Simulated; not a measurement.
# C2H2OSe at 2 levels of theory: results, times and hardware

C2H2OSe (SMILES [SeH]C1=CO1) has 6 atoms, and is taken here as neutral and with spin multiplicity 1. A geometry optimisation at the B3LYP-D4/def2-SVP level (84 basis functions) needed 35 s, on 1 thread of an Intel Xeon Platinum 8488C (Sapphire Rapids). Every run below took under a minute.

Neighbour distances at the start include: C–Se 1.87 Å, C–O 1.30 to 1.36 Å, C–C 1.33 Å, Se–H 1.57 Å. Geometry optimisations, run with an electronic-structure code. Settings: def2-SVP (84 functions).
- PBE-D4: 26 s on 2 threads of an Intel Xeon Platinum 8259CL (Cascade Lake); energy −2553.13923 hartree, dipole 3.90 D
- B3LYP-D4 (no search from other starts): 35 s on 1 thread of an Intel Xeon Platinum 8488C (Sapphire Rapids); energy −2553.70341 hartree, dipole 4.20 D

No cost ratio is given, since the runs differ in hardware and settings.

The B3LYP-D4 run was launched with `dft run input.yaml --threads 1 --pin off --max-ram 2048MiB --backend cpu --events-out ev --progress --plain --runs-dir out`.

Each time is the wall time of a single run on a host shared with other jobs, which makes it rough. The program was a development build of December 2026, and later builds may differ in speed. Unless noted, its times include a search for a lower state from other starts. Results belong to these settings; their convergence is not shown here.
